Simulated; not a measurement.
```
CELL_PARAMETERS angstrom
-4.44621 4.44621 4.44621
4.44621 -4.44621 4.44621
4.44621 4.44621 -4.44621
ATOMIC_POSITIONS crystal
Cl 0.04400 0.04400 0.04400
Cl 0.50000 0.00000 0.45600
Cl 0.45600 0.50000 0.00000
Cl 0.00000 0.45600 0.50000
S 0.53600 0.53600 0.53600
S 0.50000 0.00000 0.96400
S 0.96400 0.50000 0.00000
S 0.00000 0.96400 0.50000
Hg 0.25000 0.54800 0.29800
Hg 0.75000 0.95200 0.20200
Hg 0.29800 0.25000 0.54800
Hg 0.20200 0.75000 0.95200
Hg 0.54800 0.29800 0.25000
Hg 0.95200 0.20200 0.75000
```

The numbers come from plane-wave PAW DFT: LDA, no spin polarisation, 420 eV, 4×4×4 Γ-centred k points, fermi-dirac occupations (width 0.1 eV). Nothing was relaxed.

[The picture that belongs here is missing.]

Panels from left to right: valence density on a log scale, ELF, electrostatic potential, in the plane spanned by b and c at height 0.500 along a; atoms within 0.2 Å of the plane are lettered. The fields are smooth PAW ones with compensation charges, not the true ones near nuclei; the deepest part of the potential is clipped and its zero is the program's own.

On a coarse grid of this plane the smooth valence density runs from 0.013 to 13 e/Å³ and the ELF reaches 0.94.

Origin: a database entry at a rescaled volume.

A run of the calculation behind this (14 atoms in its input) needed 5.1 min (wall time) on one thread of Intel Xeon Platinum 8375C (Ice Lake). Command: `dft run input.yaml --threads 1 --pin off --max-ram 2560MiB --backend cpu --events-out ev --progress --plain --runs-dir out`. The host was shared, so the time is rough. The program was a development build.
